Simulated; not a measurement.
# What PBE and HSE06 cost for RbAlF4

The system is a crystal of composition RbAlF4. A run at the HSE06 level (6 atoms, 4×4×2 k mesh) finished in 34 s, on one NVIDIA H100 GPU and 2 threads of an AMD EPYC 7R13 (Zen 3). Every run below took under five minutes.

Cell: 6 atoms, space group P4/mmm, edges of 3.658, 3.658 and 6.265 Å, angles of 90°, 13.97 Å³ per atom. Single points with forces and stress, computed with an electronic-structure code. Settings: no spin polarisation.

| Method | Basis | k mesh | Gap (eV) | Pressure (GPa) | Largest force (eV/Å) | Wall time | Hardware | Notes |
| --- | --- | --- | --- | --- | --- | --- | --- | --- |
| PBE | PAW, 420 eV | 8×8×4 | 7.20 | 4.1 | 0.289 | 3.4 s | 2 threads, AMD EPYC 7R13 (Zen 3) | also bands on a path |
| r²SCAN | PAW, 500 eV | 6×6×4 | 8.06 | 0.0 | 0.001 | 5.3 s | 4 threads, Arm Neoverse N1 |  |
| HF | PAW, 420 eV | 4×4×2 | 19.32 | −0.1 | 0.624 | 11 s | 1 × NVIDIA H100 + 2 threads, AMD EPYC 7R13 (Zen 3) | also bands on a path and fields on a grid |
| HSE06 | PAW, 420 eV | 4×4×2 | 9.41 | 1.0 | 0.098 | 34 s | 1 × NVIDIA H100 + 2 threads, AMD EPYC 7R13 (Zen 3) | also bands on a path and fields on a grid |
| PBE0 | PAW, 420 eV | 4×4×2 | 10.18 | 0.9 | 0.098 | 22 s | 1 × NVIDIA H100 + 2 threads, AMD EPYC 7R13 (Zen 3) | also bands on a path and fields on a grid |

No ratio to PBE is drawn for r²SCAN, HSE06 or PBE0, since the runs differ in hardware and settings.

Starting cell: 6 atoms, space group P4/mmm, edges of 3.682, 3.682 and 6.347 Å, angles of 90°, 14.34 Å³ per atom. Relaxations of cell and atoms, computed with an electronic-structure code. Settings: an 8×8×4 k mesh; no spin polarisation. Hardware for each run: 2 threads of an Arm Neoverse N1.

| Method | Basis | Relaxed volume (Å³/atom) | Gap (eV) | Wall time |
| --- | --- | --- | --- | --- |
| PBE | PAW, 420 eV | 14.77 | 6.86 | 44 s |
| r²SCAN | PAW, 500 eV | 13.97 | 8.06 | 1.8 min |

No cost ratio is given, since the runs differ in settings.

The r²SCAN (relaxation) run was launched with `dft run input.yaml --threads 2 --pin off --max-ram 5632MiB --backend cpu --events-out ev --progress --plain --runs-dir out`.

Times are wall-clock times, each measured once on a shared host, where other jobs can slow it. Other jobs may have used the GPU too. The times of the program are those of a development build of December 2026. Gaps are read on the k mesh, which can miss the band edges. Results belong to these settings; their convergence is not shown here.
